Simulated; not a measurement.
What PBE and PBE-QIDH cost for C42H30

C42H30 has 72 atoms, and is taken here with a charge of −1 and with spin multiplicity 2. A run at the PBE-QIDH/def2-SVP level (738 basis functions) needed 76 s, on one NVIDIA H100 GPU and 2 threads of an AMD EPYC 7R13 (Zen 3), building on an earlier run. Every run below took under five minutes.

Neighbour distances: C–C 1.40 to 1.48 Å, C–H 1.10 Å. Single points, run with an electronic-structure code. Settings: def2-SVP (738 functions); unrestricted; no search from other starts; density fitting. Each run used one NVIDIA H100 GPU and 2 threads of an AMD EPYC 7R13 (Zen 3).

Method    Energy (hartree)  Wall time  Notes
PBE-D4    −1615.52735       46 s       started from an earlier run
PBE0-D4   −1615.66168       43 s
PBE-QIDH  −1614.84933       76 s       42 frozen orbitals; started from an earlier run

No ratio to PBE-D4 is drawn for PBE0-D4 or PBE-QIDH, because of different settings or a start from an earlier run. ⟨S²⟩ of the unrestricted determinant reaches 0.99, against 0.75 for a pure spin state.

The PBE-QIDH run was launched with:
    dft run in.yaml --threads 2 --pin off --events-out ev --progress --plain --max-ram 32768MiB --backend cuda --devices 0, --max-vram 18GiB

Each time is the wall time of a single run on a host shared with other jobs, which makes it rough. Other jobs may have used the GPU too. The program was a development build of December 2026, and later builds may differ in speed. The results hold for the settings shown, and need not be converged.
